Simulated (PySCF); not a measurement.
# C5H5F2N: results and run times by method

C5H5F2N (SMILES C=CC1=NC1C(F)F) has 13 atoms, and is taken here as neutral and with spin multiplicity 1. A TDDFT calculation at the PBE0/def2-SVPD level (206 basis functions) needed 29 s in PySCF, on 1 thread of an Arm Neoverse V2. Every run below took under a minute.

Neighbour distances: C–F 1.35 to 1.37 Å, C–N 1.26 to 1.49 Å, C–C 1.33 to 1.51 Å, C–H 1.08 to 1.10 Å. TDDFT calculations with polarisability, computed with PySCF 2.14.0 (with in-house routines). Settings: density fitting. Hardware for each run: 1 thread of an Arm Neoverse V2.

| Method | Basis | Lowest singlet excitation (eV) | HOMO–LUMO gap (eV) | Wall time | Notes |
| --- | --- | --- | --- | --- | --- |
| PBE0 | def2-SVPD (206 functions) | 4.27 | 5.89 | 29 s | 6 singlets and 2 triplets |
| X3LYP | 6-311+G(2d,p) (246 functions) | 4.21 | 5.59 | 42 s | 6 singlets and 5 triplets |

No cost ratio is given, since the runs differ in settings.

Times are wall-clock times, each measured once on a shared host, where other jobs can slow it. Results belong to these settings; their convergence is not shown here.
